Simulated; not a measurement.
# What HF and r²SCAN cost for CH2BClFNa

CH2BClFNa has 7 atoms, and is taken here as neutral and with spin multiplicity 1. A run at the r²SCAN-D4/def2-SVP level (85 basis functions) finished in 6.3 s, on 1 thread of an AMD EPYC (Zen 3).

Neighbour distances include: Na–Cl 2.45 Å, B–Cl 1.81 Å, Na–C 2.48 Å, Na–B 2.47 Å. Single points, computed with an electronic-structure code. Hardware for each run: 1 thread of an AMD EPYC (Zen 3).
- r²SCAN-D4 (def2-SVP, 85 functions; no search from other starts): 6.3 s; energy −786.05465 hartree
- HF (STO-3G, 35 functions): 0.63 s; energy −775.46897 hartree

No ratio is drawn from the two times, since the runs differ in settings.

The r²SCAN-D4/def2-SVP run was launched with `dft run input.yaml --threads 1 --pin off --max-ram 2610MiB --events-out events.jsonl --progress --plain --runs-dir runs`.

Times are wall-clock times, each measured once on a host shared with other jobs, which makes it rough. The program was a development build of December 2026, and later builds may differ in speed. Unless noted, its times include a search for a lower state from other starts. Results belong to these settings; their convergence is not shown here.
